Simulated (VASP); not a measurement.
# Timings for Li16F16: PBE and PBE0

The system is a supercell of composition Li16F16 with a charge of +1 per cell. A run at the PBE0 level (32 atoms, 1×1×1 k mesh) needed 5.5 min in VASP, on one NVIDIA H100 GPU and 1 MPI rank on an AMD EPYC 7R13 (Zen 3). Every run below took under ten minutes.

Cell: 32 atoms, edges of 7.044 Å, angles of 109.5°, 8.41 Å³ per atom. Single point with forces, stress, populations and fields on a grid, run with VASP 6.6.1. Settings: plane waves to 520 eV with PAW (F, Li_sv); a 1×1×1 k mesh; spin-polarised; total moment held. PBE0 (PRECFOCK = Fast) took 5.5 min on one NVIDIA H100 GPU and 1 MPI rank on an AMD EPYC 7R13 (Zen 3). Result: largest force 0.036 eV/Å, net moment 1.00 μB.

The time of PBE0 includes a first step with PBE, which took 68 s.

Cell: 32 atoms, edges of 7.044 Å, angles of 109.5°, 8.41 Å³ per atom. Its atoms' positions may differ from those above. Single point with forces, stress and populations, run with VASP 6.6.1. Settings: plane waves to 520 eV with PAW (F, Li_sv); a 1×1×1 shifted k mesh; spin-polarised; total moment held. PBE took 4.4 min with 1 MPI rank on an Intel Xeon 6975P-C (Granite Rapids). Result: largest force 0.012 eV/Å, net moment 1.00 μB.

A busy host probably lengthened the run of PBE.

Each step of the PBE0 run was launched with `mpirun -np 1 vasp_gam > vasp.out`.

Each time is the wall time of a single run on a host shared with other jobs, which makes it rough. Other jobs may have used the GPU too. The 1×1×1 mesh is coarse, and a denser one would cost more. The results hold for the settings shown, and need not be converged.
